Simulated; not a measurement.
# How long does CCSD(T) take for SiPH2O?

SiPH2O (SMILES O[Si]=P) has 5 atoms, and is taken here as neutral and with spin multiplicity 2. A run at the CCSD(T)/def2-TZVP level (117 basis functions) took 20 s, on 2 threads of an Intel Xeon at 2.7 GHz. Every run below took under a minute.

Neighbour distances: Si–P 2.18 Å, Si–O 1.62 Å, P–H 1.39 Å, O–H 0.96 Å. Single points, run with an electronic-structure code. Settings: unrestricted. Each run used 2 threads of an Intel Xeon at 2.7 GHz.

| Method | Basis | Energy (hartree) | Wall time | Notes |
| --- | --- | --- | --- | --- |
| r²SCAN-D4 | def2-SVP (60 functions) | −706.89472 | 1.6 s | no search from other starts |
| HF | STO-3G (25 functions) | −697.45042 | 0.41 s |  |

No ratio is drawn from the two times, since the runs differ in settings.

Another geometry was used too. Neighbour distances: Si–P 2.12 Å, Si–O 1.65 Å, P–H 1.42 Å, O–H 0.96 Å. Single point, run with an electronic-structure code. Settings: def2-TZVP (117 functions); unrestricted. CCSD(T) (11 frozen orbitals) took 20 s on 2 threads of an Intel Xeon at 2.7 GHz. Result: energy −706.25846 hartree, correlation energy −0.52303 hartree.

The CCSD(T)/def2-TZVP run was launched with `dft run input.yaml --threads 2 --pin off --max-ram 4350MiB --events-out events.jsonl --progress --plain --runs-dir runs`.

Each time is the wall time of a single run on a shared host, where other jobs can slow it. The program was a development build of December 2026, and later builds may differ in speed. Unless noted, its times include a search for a lower state from other starts. The results hold for the settings shown, and need not be converged.
